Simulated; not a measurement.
# How long does CCSD(T) take for C2H3NS?

C2H3NS (SMILES NC=C=S) has 7 atoms, and is taken here as neutral and with spin multiplicity 1. A run at the CCSD(T)/def2-TZVPP level (177 basis functions) needed 31 s, on 2 threads of an Intel Xeon Platinum 8488C (Sapphire Rapids). Every run below took under a minute.

Neighbour distances include: C–S 1.56 Å, C–N 1.41 Å, C–C 1.31 Å, N–H 1.01 Å. Single points, computed with an electronic-structure code. Each run used 2 threads of an Intel Xeon Platinum 8488C (Sapphire Rapids).

| Method | Basis | Energy (hartree) | Correlation energy (hartree) | HOMO–LUMO gap (eV) | Dipole (D) | Wall time | Notes |
| --- | --- | --- | --- | --- | --- | --- | --- |
| LDA | def2-TZVPP (177 functions) | −528.43752 | – | 1.33 | – | 1.6 s |  |
| BLYP-D4 | def2-TZVPP (177 functions) | −530.93809 | – | 1.41 | – | 2.5 s |  |
| B97M-V | def2-TZVPP (177 functions) | −530.85877 | – | 1.88 | – | 6.0 s |  |
| r²SCAN-D4 | def2-TZVPP (177 functions) | −530.86431 | – | 1.71 | 2.19 | 4.5 s | also forces |
| HSE06-D4 | def2-TZVPP (177 functions) | −530.65823 | – | 2.65 | – | 2.6 s |  |
| LC-ωPBE | def2-TZVPP (177 functions) | −530.74818 | – | 8.22 | – | 2.7 s |  |
| PBE0-D4 | def2-TZVPP (177 functions) | −530.67261 | – | 3.42 | – | 2.1 s |  |
| B2PLYP | def2-TZVPP (177 functions) | −530.72934 | – | – | – | 4.4 s | 8 frozen orbitals |
| MP2 | def2-QZVPP (331 functions) | −530.21568 | −0.73814 | – | – | 16 s | 8 frozen orbitals |
| RPA@PBE | def2-TZVPP (177 functions) | −530.52469 | −1.10922 | – | – | 6.0 s | 8 frozen orbitals |
| CCSD(T) | def2-TZVPP (177 functions) | −530.21285 | −0.75235 | – | – | 31 s | 8 frozen orbitals |

On like hardware and at like settings, B2PLYP/def2-TZVPP took about 2.8 times as long as LDA/def2-TZVPP, RPA@PBE/def2-TZVPP about 3.9 times and CCSD(T)/def2-TZVPP about 20 times. No ratio to LDA/def2-TZVPP is drawn for r²SCAN-D4/def2-TZVPP or MP2/def2-QZVPP, since the runs differ in settings.

The CCSD(T)/def2-TZVPP run was launched with `dft run in.yaml --threads 2 --pin off --events-out ev --progress --plain --max-ram 4352MiB`.

Times are wall-clock times, each measured once on a host shared with other jobs, which makes it rough. The times of the program are those of a development build of December 2026. Unless noted, its times include a search for a lower state from other starts. The results hold for the settings shown, and need not be converged.
